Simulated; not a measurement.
# GeSi2H3Cl: results and run times by method

GeSi2H3Cl has 7 atoms, and is taken here as neutral and with spin multiplicity 1. A run at the CCSD(T)/def2-SVP level (101 basis functions) finished in 6.3 s, on 1 thread of an Intel Xeon 6975P-C (Granite Rapids). Every run below took under a minute.

Neighbour distances include: Ge–Cl 2.55 Å, Ge–Si 2.40 to 2.51 Å, Si–Cl 2.29 Å, Si–Si 2.63 Å. Single points, run with an electronic-structure code. Hardware for each run: 1 thread of an Intel Xeon 6975P-C (Granite Rapids).

| Method | Basis | Energy (hartree) | Correlation energy (hartree) | HOMO–LUMO gap (eV) | Dipole (D) | Wall time | Notes |
| --- | --- | --- | --- | --- | --- | --- | --- |
| PBE0 | def2-TZVPD (213 functions) | −3117.36693 | – | 4.01 | 1.44 | 10 s | also forces |
| MP2 | def2-TZVPP (216 functions) | −3115.15097 | −0.67008 | – | – | 8.4 s | 24 frozen orbitals |
| CCSD(T) | def2-SVP (101 functions) | −3114.45842 | −0.60491 | – | – | 6.3 s | 24 frozen orbitals |

No ratio to PBE0/def2-TZVPD is drawn for MP2/def2-TZVPP or CCSD(T)/def2-SVP, since the runs differ in settings.

The CCSD(T)/def2-SVP run was launched with `dft run input.yaml --threads 1 --pin off --max-ram 2610MiB --events-out events.jsonl --progress --plain --runs-dir runs`.

Each time is the wall time of a single run on a host shared with other jobs, which makes it rough. The program was a development build of December 2026, and later builds may differ in speed. Unless noted, its times include a search for a lower state from other starts. Results belong to these settings; their convergence is not shown here.
